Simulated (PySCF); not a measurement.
Timings for CH5AlF2Ge: PBE, B3LYP and more

CH5AlF2Ge (SMILES [F][Al]([F])[CH2][GeH3]) has 10 atoms, and is taken here as neutral and with spin multiplicity 1. An NMR calculation at the B3LYP/pcSseg-2 level (284 basis functions) finished in 38 s in PySCF, on 1 thread of an Arm Neoverse V1.

Neighbour distances include: Ge–C 1.96 Å, Al–F 1.66 Å, Al–C 1.92 Å, Ge–H 1.54 Å. NMR calculations, run with PySCF 2.14.0 (with in-house routines). Settings: pcSseg-2 (284 functions); density fitting.

Method  Mean C shielding (ppm)  Mean H shielding (ppm)  HOMO–LUMO gap (eV)  Wall time  Hardware
BP86    200.9                   28.80                   6.05                46 s       1 thread, Arm Neoverse V1
PBE     201.7                   28.77                   5.95                47 s       1 thread, Arm Neoverse V1
B3LYP   202.1                   29.08                   7.49                38 s       1 thread, Arm Neoverse V1
PBE0    208.3                   28.95                   8.02                64 s       1 thread, Arm Neoverse N1

At the same numerical settings on the same kind of machine, B3LYP took about 0.81 times as long as PBE. A ratio under one can come from fewer iterations or a quieter host. No ratio to PBE is drawn for PBE0, since the runs differ in hardware.

Times are wall-clock times, each measured once on a shared host, where other jobs can slow it. The results hold for the settings shown, and need not be converged.
